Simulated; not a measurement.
Cs2Hg3I8 at 2 levels of theory: results, times and hardware

The system is a periodic cell of composition Cs2Hg3I8. A run at the r²SCAN level (13 atoms, 4×4×3 k mesh) needed 14 min, on 1 thread of an Intel Xeon at 2.5 GHz (Skylake/Cascade Lake).

Cell: 13 atoms, edges of 7.494, 7.890 and 11.792 Å, angles of 83.9°, 71.5° and 70.8°, 48.03 Å³ per atom. Single points with forces, stress, populations and field gradients, run with an electronic-structure code. Settings: a 4×4×3 k mesh; no spin polarisation. Each run used 1 thread of an Intel Xeon at 2.5 GHz (Skylake/Cascade Lake).

Method  Basis        Gap (eV)  Pressure (GPa)  Largest force (eV/Å)  Wall time
PBE     PAW, 420 eV  1.75      0.6             0.140                 7.7 min
r²SCAN  PAW, 500 eV  2.10      0.0             0.037                 14 min

No cost ratio is given, since the runs differ in settings.

The r²SCAN run was launched with:
    dft run input.yaml --threads 1 --pin off --max-ram 3072MiB --backend cpu --events-out ev --progress --plain --runs-dir out

Each time is the wall time of a single run on a shared host, where other jobs can slow it. The program was a development build of December 2026, and later builds may differ in speed. Gaps are read on the k mesh, which can miss the band edges. The results hold for the settings shown, and need not be converged.
